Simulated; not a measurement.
# C5H9N at 2 levels of theory: results, times and hardware

C5H9N (SMILES C=CC(N)=CC) has 15 atoms, and is taken here as neutral and with spin multiplicity 1. A run at the r²SCAN-D4/def2-SVP level (129 basis functions) needed 1.6 s, on 2 threads of an Intel Xeon 6975P-C (Granite Rapids).

Neighbour distances: C–N 1.39 Å, C–C 1.33 to 1.49 Å, N–H 1.01 Å, C–H 1.08 to 1.09 Å. Single points, computed with an electronic-structure code. Each one ran with 2 threads of an Intel Xeon 6975P-C (Granite Rapids).
- r²SCAN-D4 (def2-SVP, 129 functions; no search from other starts): 1.6 s; energy −250.32669 hartree, HOMO–LUMO gap 3.71 eV
- HF (STO-3G, 39 functions): 0.16 s; energy −245.91644 hartree

No cost ratio is given, since the runs differ in settings.

The r²SCAN-D4/def2-SVP run was launched with `dft run input.yaml --threads 2 --pin off --max-ram 5220MiB --events-out events.jsonl --progress --plain --runs-dir runs`.

Each time is the wall time of a single run on a shared host, where other jobs can slow it. The program was a development build of December 2026, and later builds may differ in speed. Unless noted, its times include a search for a lower state from other starts. The results hold for the settings shown, and need not be converged.
